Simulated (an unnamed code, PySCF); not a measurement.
# The cost of calculations on C3H3BF2

C3H3BF2 (SMILES FB(F)C1C=C1) has 9 atoms, and is taken here as neutral and with spin multiplicity 1. A run at the CCSD(T)/def2-SVP level (99 basis functions) took 9.3 s in the unnamed code, on 2 threads of an Intel Xeon at 2.7 GHz.

Neighbour distances: B–F 1.34 Å, C–C 1.30 to 1.54 Å, B–C 1.55 Å, C–H 1.09 to 1.11 Å. Single points, computed with the unnamed code. Hardware for each run: 2 threads of an Intel Xeon at 2.7 GHz.

| Method | Basis | Energy (hartree) | Correlation energy (hartree) | Wall time | Notes |
| --- | --- | --- | --- | --- | --- |
| MP2 | def2-TZVPP (228 functions) | −340.15014 | −1.06103 | 6.9 s | 6 frozen orbitals |
| CCSD(T) | def2-SVP (99 functions) | −339.57875 | −0.89448 | 9.3 s | 6 frozen orbitals |

No ratio is drawn from the two times, since the runs differ in settings.

Another geometry was used too. Neighbour distances: B–F 1.32 Å, C–C 1.29 to 1.53 Å, B–C 1.54 Å, C–H 1.06 to 1.09 Å. TDDFT calculation with polarisability, run with PySCF 2.14.0 (with in-house routines). Settings: def2-SVPD (150 functions); density fitting; PBE0 (6 singlets and 2 triplets). Result: lowest singlet excitation 5.90 eV, HOMO–LUMO gap 7.07 eV.

Neighbour distances: B–F 1.32 Å, C–C 1.29 to 1.53 Å, B–C 1.54 Å, C–H 1.06 to 1.09 Å. Single point, run with the unnamed code. Settings: def2-SVP (99 functions); no search from other starts. r²SCAN-D4 took 1.4 s on 2 threads of an Intel Xeon at 2.7 GHz. Result: energy −340.26206 hartree.

The CCSD(T)/def2-SVP run was launched with `dft run input.yaml --threads 2 --pin off --max-ram 4350MiB --events-out events.jsonl --progress --plain --runs-dir runs`.

Times are wall-clock times, each measured once on a host shared with other jobs, which makes it rough. The times of the unnamed code are those of a development build of December 2026. Unless noted, its times include a search for a lower state from other starts. Results belong to these settings; their convergence is not shown here.
